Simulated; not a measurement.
C3H2Be: results and run times by method

C3H2Be (SMILES [C+]1=[C]2[CH2][Be-]12) has 6 atoms, and is taken here as neutral and with spin multiplicity 1. A run at the CCSD(T)/def2-TZVPP level (140 basis functions) took 33 s, on 1 thread of an Intel Xeon at 2.5 GHz (Skylake/Cascade Lake). Every run below took under a minute.

Neighbour distances: C–C 1.26 to 1.46 Å, Be–C 1.64 to 1.76 Å, C–H 1.09 Å. Single points, computed with an electronic-structure code. Each run used 1 thread of an Intel Xeon at 2.5 GHz (Skylake/Cascade Lake).

Method   Basis                       Energy (hartree)  Correlation energy (hartree)  HOMO–LUMO gap (eV)  Dipole (D)  Wall time  Notes
PBE0     def2-TZVPD (151 functions)  −129.97985        –                             3.99                3.62        8.7 s      also forces
CCSD(T)  def2-TZVPP (140 functions)  −129.86275        −0.58067                      –                   –           33 s       3 frozen orbitals

No cost ratio is given, since the runs differ in settings.

Another geometry was used too. Neighbour distances: C–C 1.27 to 1.46 Å, Be–C 1.67 to 1.85 Å, C–H 1.09 Å. Single point, run with an electronic-structure code. Settings: def2-SVP (61 functions); no search from other starts. r²SCAN-D4 took 2.7 s on 1 thread of an Intel Xeon at 2.5 GHz (Skylake/Cascade Lake). Result: energy −129.91385 hartree.

The CCSD(T)/def2-TZVPP run was launched with:
    dft run input.yaml --threads 1 --pin off --max-ram 2610MiB --events-out events.jsonl --progress --plain --runs-dir runs

Each time is the wall time of a single run on a shared host, where other jobs can slow it. The times of the program are those of a development build of December 2026. Unless noted, its times include a search for a lower state from other starts. Results belong to these settings; their convergence is not shown here.
